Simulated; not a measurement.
# TaO3 at 3 levels of theory: results, times and hardware

TaO3 has 4 atoms, and is taken here as neutral and with spin multiplicity 2. A run at the PBE0-D4/def2-TZVPD level (163 basis functions) needed 4.2 s, on 4 threads of an Arm Neoverse V1, building on an earlier run.

Neighbour distances: Ta–O 1.74 to 1.95 Å, O–O 1.45 Å. Single points, run with an electronic-structure code. Settings: def2-TZVPD (163 functions); unrestricted; no search from other starts; core potential; started from an earlier run. Each one ran with 4 threads of an Arm Neoverse V1.

| Method | Energy (hartree) | Wall time |
| --- | --- | --- |
| PBE-D4 | −282.59096 | 2.5 s |
| r²SCAN-D4 | −282.69022 | 6.0 s |
| PBE0-D4 | −282.50507 | 4.2 s |

No ratio to PBE-D4 is drawn for r²SCAN-D4 or PBE0-D4, because of a start from an earlier run.

The PBE0-D4 run was launched with `dft run in.yaml --threads 4 --pin off --events-out ev --progress --plain --max-ram 3916MiB`.

Times are wall-clock times, each measured once on a host shared with other jobs, which makes it rough. The program was a development build of December 2026, and later builds may differ in speed. The results hold for the settings shown, and need not be converged.
